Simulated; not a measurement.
# How long does r²SCAN take for C2H3FGe2?

C2H3FGe2 has 8 atoms, and is taken here as neutral and with spin multiplicity 1. A run at the r²SCAN-D4/def2-SVP level (121 basis functions) needed 8.8 s, on 2 threads of an AMD EPYC (Zen 3). Every run below took under ten seconds.

Neighbour distances include: Ge–Ge 2.96 Å, Ge–F 1.81 Å, Ge–C 2.08 to 2.17 Å, C–C 1.22 Å. Single points, computed with an electronic-structure code. Each run used 2 threads of an AMD EPYC (Zen 3).
- r²SCAN-D4 (def2-SVP, 121 functions; no search from other starts): 8.8 s; energy −4331.04152 hartree
- HF (STO-3G, 54 functions): 2.0 s; energy −4277.92047 hartree

No cost ratio is given, since the runs differ in settings.

The r²SCAN-D4/def2-SVP run was launched with `dft run input.yaml --threads 2 --pin off --max-ram 4350MiB --events-out events.jsonl --progress --plain --runs-dir runs`.

Each time is the wall time of a single run on a shared host, where other jobs can slow it. The program was a development build of December 2026, and later builds may differ in speed. Unless noted, its times include a search for a lower state from other starts. The results hold for the settings shown, and need not be converged.
